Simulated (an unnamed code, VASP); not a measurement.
The cost of calculations on In15GaO24

The system is a periodic cell of composition In15GaO24. A run at the HSE06 level (40 atoms, 2×2×2 k mesh) took 41 s in the unnamed code, on 16 threads of an AMD EPYC 9R45 (Zen 5).

Cell: 40 atoms, space group C2, edges of 8.877, 8.848 and 8.848 Å, angles of 109.4°, 109.5° and 109.4°, 13.40 Å³ per atom. Single point, run with the unnamed code. Settings: plane waves to 420 eV with PAW; a 2×2×2 k mesh; no spin polarisation. HSE06 took 41 s on 16 threads of an AMD EPYC 9R45 (Zen 5). Result: gap 2.36 eV.

The cell is the same as above. Single point with forces and stress, computed with VASP 6.6.1. Settings: plane waves to 520 eV with PAW (Ga_d, In_d, O); a 2×2×2 k mesh; no spin polarisation; PBE. Result: gap 0.92 eV, pressure 0.4 GPa, largest force 0.021 eV/Å.

The HSE06 run was launched with:
    dft run input.yaml --threads 16 --pin off --max-ram 49152MiB --backend cpu --events-out ev --progress --plain --runs-dir out

Each time is the wall time of a single run on a shared host, where other jobs can slow it. The times of the unnamed code are those of a development build of December 2026. Gaps are read on the k mesh, which can miss the band edges. The results hold for the settings shown, and need not be converged.
